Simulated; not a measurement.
C3H4BClN2 at 2 levels of theory: results, times and hardware

C3H4BClN2 (SMILES Bc1ncc(Cl)[nH]1) has 11 atoms, and is taken here as neutral and with spin multiplicity 1. A run at the r²SCAN-D4/def2-SVP level (122 basis functions) took 7.5 s, on 2 threads of an AMD EPYC (Zen 3).

Neighbour distances include: C–Cl 1.70 Å, C–N 1.33 to 1.38 Å, C–C 1.38 Å, B–C 1.52 Å. Single points, run with an electronic-structure code. Each run used 2 threads of an AMD EPYC (Zen 3).

Method     Basis                     Energy (hartree)  HOMO–LUMO gap (eV)  Wall time  Notes
r²SCAN-D4  def2-SVP (122 functions)  −710.75721        3.66                7.5 s      no search from other starts
HF         STO-3G (43 functions)     −700.94071        –                   1.3 s

No ratio is drawn from the two times, since the runs differ in settings.

The r²SCAN-D4/def2-SVP run was launched with:
    dft run input.yaml --threads 2 --pin off --max-ram 5220MiB --events-out events.jsonl --progress --plain --runs-dir runs

Each time is the wall time of a single run on a host shared with other jobs, which makes it rough. The times of the program are those of a development build of December 2026. Unless noted, its times include a search for a lower state from other starts. Results belong to these settings; their convergence is not shown here.
